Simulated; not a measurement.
# Timings for GaAlSiH4F: HF and r²SCAN

GaAlSiH4F has 8 atoms, and is taken here with a charge of +1 and with spin multiplicity 1. A run at the r²SCAN-D4/def2-SVP level (102 basis functions) finished in 2.0 s, on 2 threads of an Arm Neoverse V2. Every run below took under ten seconds.

Neighbour distances: Al–F 1.70 Å, Si–H 1.49 Å, Al–H 1.52 Å. No bond of normal length joins AlH2F, Ga and SiH2, which come within 2.55 Å. Single points, run with an electronic-structure code. Each run used 2 threads of an Arm Neoverse V2.
- r²SCAN-D4 (def2-SVP, 102 functions; no search from other starts): 2.0 s; energy −2558.15399 hartree, HOMO–LUMO gap 2.01 eV
- HF (STO-3G, 45 functions): 2.3 s; energy −2525.61333 hartree

No cost ratio is given, since the runs differ in settings.

The r²SCAN-D4/def2-SVP run was launched with `dft run input.yaml --threads 2 --pin off --max-ram 4350MiB --events-out events.jsonl --progress --plain --runs-dir runs`.

Each time is the wall time of a single run on a host shared with other jobs, which makes it rough. The times of the program are those of a development build of December 2026. Unless noted, its times include a search for a lower state from other starts. The results hold for the settings shown, and need not be converged.
